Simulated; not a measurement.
# LiZn15O16: results and run times by method

The system is a supercell of composition LiZn15O16 with a charge of −1 per cell. A run at the HSE06 level (32 atoms, 1×1×1 shifted k mesh) needed 63 s, on 8 threads of an AMD EPYC 7R43 (Zen 3), building on an earlier run.

Cell: 32 atoms, edges of 6.560, 6.560 and 10.588 Å, angles of 90°, 90° and 120°, 12.33 Å³ per atom. Single points with forces, run with an electronic-structure code. Settings: a 1×1×1 shifted k mesh; no spin polarisation. Each run used 8 threads of an AMD EPYC 7R43 (Zen 3).
- LDA (plane waves to 420 eV with PAW (an earlier set)): 6.8 s; gap 3.22 eV, largest force 0.381 eV/Å
- PBE (plane waves to 550 eV with PAW (an earlier set)): 9.2 s; gap 3.29 eV, largest force 0.007 eV/Å
- r²SCAN (plane waves to 500 eV with PAW (an earlier set)): 12 s; gap 3.74 eV, largest force 0.243 eV/Å
- HSE06 (plane waves to 420 eV with PAW (an earlier set); started from an earlier run; also populations and analysis of states): 63 s; gap 5.10 eV, largest force 0.254 eV/Å

No ratio to PBE is drawn for r²SCAN or HSE06, since the runs differ in settings. The gap is 1.88 eV wider with HSE06 than with LDA. At one k point in this cell, the results of HSE06 may be off.

The HSE06 run was launched with `dft run input.yaml --threads 8 --pin off --max-ram 19783MiB --backend cpu --events-out ev --progress --plain --runs-dir out`.

Times are wall-clock times, each measured once on a shared host, where other jobs can slow it. The times of the program are those of a development build of December 2026. Gaps lie between the cell's highest filled and lowest empty level on the k mesh. The 1×1×1 mesh is coarse, and a denser one would cost more. Results belong to these settings; their convergence is not shown here.
